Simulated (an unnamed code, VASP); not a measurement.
The cost of calculations on Si31C33

The system is a supercell of composition Si31C33 with a charge of −2 per cell. A run at the HSE06 level (64 atoms, 1×1×1 shifted k mesh) took 4.1 min in the unnamed code, on 7 threads of an Arm Neoverse V2.

Cell: 64 atoms, edges of 8.714 Å, angles of 90°, 10.34 Å³ per atom. Single point with forces, populations and analysis of states, computed with the unnamed code. Settings: plane waves to 420 eV with PAW; a 1×1×1 shifted k mesh; spin-polarised; symmetry off. HSE06 took 4.1 min on 7 threads of an Arm Neoverse V2. Result: largest force 0.149 eV/Å.

At one k point in this cell, the results of HSE06 may be off.

Cell: 64 atoms, edges of 8.714 Å, angles of 90°, 10.34 Å³ per atom. Its atoms' positions may differ from those above. Single point with forces and stress, run with VASP 6.6.1. Settings: plane waves to 520 eV with PAW (C, Si); a 1×1×1 shifted k mesh; no spin polarisation; symmetry off; PBEsol. Result: largest force 0.325 eV/Å.

The HSE06 run was launched with:
    dft run in.yaml --threads 7 --pin off --max-ram 13300MiB --runs-dir r --events-out ev --progress --plain

Times are wall-clock times, each measured once on a host shared with other jobs, which makes it rough. The times of the unnamed code are those of a development build of December 2026. With spin, its times can include a search for a lower state. The 1×1×1 mesh is coarse, and a denser one would cost more. Some runs may not have reached the lowest state. Results belong to these settings; their convergence is not shown here.
